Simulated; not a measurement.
What r²SCAN and CCSD(T) cost for CH5FOSn

CH5FOSn (SMILES C[OH+][SnH-][F]) has 9 atoms, and is taken here as neutral and with spin multiplicity 1. A run at the CCSD(T)/def2-SVP level (93 basis functions) finished in 43 s, on 1 thread of an AMD EPYC (Zen 3).

Neighbour distances include: Sn–F 2.04 Å, Sn–O 2.39 Å, C–O 1.42 Å, Sn–H 1.81 Å. Single points, computed with an electronic-structure code. Settings: core potential. Hardware for each run: 1 thread of an AMD EPYC (Zen 3).

Method   Basis                       Energy (hartree)  Correlation energy (hartree)  HOMO–LUMO gap (eV)  Dipole (D)  Wall time  Notes
PBE0     def2-TZVPD (218 functions)  −430.38209        –                             4.98                2.59        33 s       also forces
MP2      def2-TZVPP (213 functions)  −429.54827        −1.00102                      –                   –           23 s       7 frozen orbitals
CCSD(T)  def2-SVP (93 functions)     −428.95788        −0.68323                      –                   –           43 s       7 frozen orbitals

No ratio to PBE0/def2-TZVPD is drawn for MP2/def2-TZVPP or CCSD(T)/def2-SVP, since the runs differ in settings.

Another geometry was used too. Neighbour distances include: Sn–F 2.08 Å, Sn–O 2.54 Å, C–O 1.42 Å, Sn–H 1.93 Å. Single point, computed with an electronic-structure code. Settings: def2-SVP (93 functions); no search from other starts; core potential. r²SCAN-D4 took 6.3 s on 1 thread of an AMD EPYC (Zen 3). Result: energy −430.29495 hartree.

The CCSD(T)/def2-SVP run was launched with:
    dft run input.yaml --threads 1 --pin off --max-ram 2610MiB --events-out events.jsonl --progress --plain --runs-dir runs

Each time is the wall time of a single run on a host shared with other jobs, which makes it rough. The program was a development build of December 2026, and later builds may differ in speed. Unless noted, its times include a search for a lower state from other starts. Results belong to these settings; their convergence is not shown here.
